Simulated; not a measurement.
Timings for SrHCl: PBE and r²SCAN

The system is a crystal of composition SrHCl. A relaxation of cell and atoms at the r²SCAN level (6 atoms, 6×6×4 k mesh) finished in 53 s, on 1 thread of an AMD EPYC 7R43 (Zen 3). Every run below took under a minute.

Starting cell: 6 atoms, space group P4/nmm, edges of 4.107, 4.107 and 6.985 Å, angles of 90°, 19.64 Å³ per atom. Relaxations of cell and atoms, run with an electronic-structure code. Settings: a 6×6×4 k mesh; no spin polarisation.

Method  Basis        Relaxed volume (Å³/atom)  Gap (eV)  Wall time  Hardware
PBE     PAW, 420 eV  19.92                     4.04      18 s       1 thread, Intel Xeon Platinum 8488C (Sapphire Rapids)
r²SCAN  PAW, 500 eV  19.59                     4.41      53 s       1 thread, AMD EPYC 7R43 (Zen 3)

No cost ratio is given, since the runs differ in hardware and settings.

The r²SCAN run was launched with:
    dft run input.yaml --threads 1 --pin off --max-ram 2560MiB --backend cpu --events-out ev --progress --plain --runs-dir out

Each time is the wall time of a single run on a shared host, where other jobs can slow it. The program was a development build of December 2026, and later builds may differ in speed. Gaps are read on the k mesh, which can miss the band edges. The results hold for the settings shown, and need not be converged.
